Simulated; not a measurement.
C3H10OSSi2: results and run times by method

C3H10OSSi2 (SMILES [SiH3]C[SiH]1OCCS1) has 17 atoms, and is taken here as neutral and with spin multiplicity 1. A run at the r²SCAN-D4/def2-SVP level (160 basis functions) finished in 2.5 s, on 4 threads of an Arm Neoverse V1. Every run below took under ten seconds.

Neighbour distances include: Si–S 2.16 Å, C–S 1.82 Å, Si–O 1.63 Å, Si–C 1.89 to 1.91 Å. Single points, run with an electronic-structure code. Each one ran with 4 threads of an Arm Neoverse V1.

Method     Basis                     Energy (hartree)  Wall time  Notes
r²SCAN-D4  def2-SVP (160 functions)  −1172.16558       2.5 s      no search from other starts
HF         STO-3G (57 functions)     −1156.36101       0.26 s

No ratio is drawn from the two times, since the runs differ in settings.

The r²SCAN-D4/def2-SVP run was launched with:
    dft run input.yaml --threads 4 --pin off --max-ram 7830MiB --events-out events.jsonl --progress --plain --runs-dir runs

Each time is the wall time of a single run on a host shared with other jobs, which makes it rough. The program was a development build of December 2026, and later builds may differ in speed. Unless noted, its times include a search for a lower state from other starts. The results hold for the settings shown, and need not be converged.
